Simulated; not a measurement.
How long does CCSD(T) take for C3H5BO?

C3H5BO (SMILES BC=CC=O) has 10 atoms, and is taken here as neutral and with spin multiplicity 1. A run at the CCSD(T)/def2-SVP level (95 basis functions) needed 8.4 s, on 2 threads of an AMD EPYC 7R43 (Zen 3). Every run below took under ten seconds.

Neighbour distances include: C–O 1.21 Å, C–C 1.35 to 1.48 Å, B–C 1.55 Å, C–H 1.10 to 1.12 Å. Single points, run with an electronic-structure code. Hardware for each run: 2 threads of an AMD EPYC 7R43 (Zen 3).

Method   Basis                       Energy (hartree)  Correlation energy (hartree)  Wall time  Notes
MP2      def2-TZVPP (225 functions)  −216.89791        −0.79751                      6.9 s      5 frozen orbitals
CCSD(T)  def2-SVP (95 functions)     −216.56975        −0.71793                      8.4 s      5 frozen orbitals

No cost ratio is given, since the runs differ in settings.

Another geometry was used too. Neighbour distances include: C–O 1.20 Å, C–C 1.34 to 1.46 Å, B–C 1.55 Å, C–H 1.08 to 1.11 Å. Single point, run with an electronic-structure code. Settings: def2-SVP (95 functions); no search from other starts. r²SCAN-D4 took 2.4 s on 2 threads of an AMD EPYC 7R43 (Zen 3). Result: energy −217.04623 hartree, HOMO–LUMO gap 2.44 eV.

The CCSD(T)/def2-SVP run was launched with:
    dft run input.yaml --threads 2 --pin off --max-ram 5220MiB --events-out events.jsonl --progress --plain --runs-dir runs

Each time is the wall time of a single run on a shared host, where other jobs can slow it. The program was a development build of December 2026, and later builds may differ in speed. Unless noted, its times include a search for a lower state from other starts. The results hold for the settings shown, and need not be converged.
